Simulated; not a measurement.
# Timings for C2H5GaSi: HF and r²SCAN

C2H5GaSi has 9 atoms, and is taken here as neutral and with spin multiplicity 1. A run at the r²SCAN-D4/def2-SVP level (103 basis functions) took 1.7 s, on 2 threads of an Arm Neoverse V2. Every run below took under ten seconds.

Neighbour distances include: Ga–Si 2.59 Å, Si–C 1.91 Å, C–C 1.33 Å, Si–H 1.50 Å. No bond of normal length joins C2H4GaSi and H, which come within 2.09 Å. Single points, computed with an electronic-structure code. Each run used 2 threads of an Arm Neoverse V2.

| Method | Basis | Energy (hartree) | Wall time | Notes |
| --- | --- | --- | --- | --- |
| r²SCAN-D4 | def2-SVP (103 functions) | −2292.98571 | 1.7 s | no search from other starts |
| HF | STO-3G (42 functions) | −2263.96202 | 0.90 s |  |

No cost ratio is given, since the runs differ in settings.

The r²SCAN-D4/def2-SVP run was launched with `dft run input.yaml --threads 2 --pin off --max-ram 4350MiB --events-out events.jsonl --progress --plain --runs-dir runs`.

Each time is the wall time of a single run on a host shared with other jobs, which makes it rough. The times of the program are those of a development build of December 2026. Unless noted, its times include a search for a lower state from other starts. The results hold for the settings shown, and need not be converged.
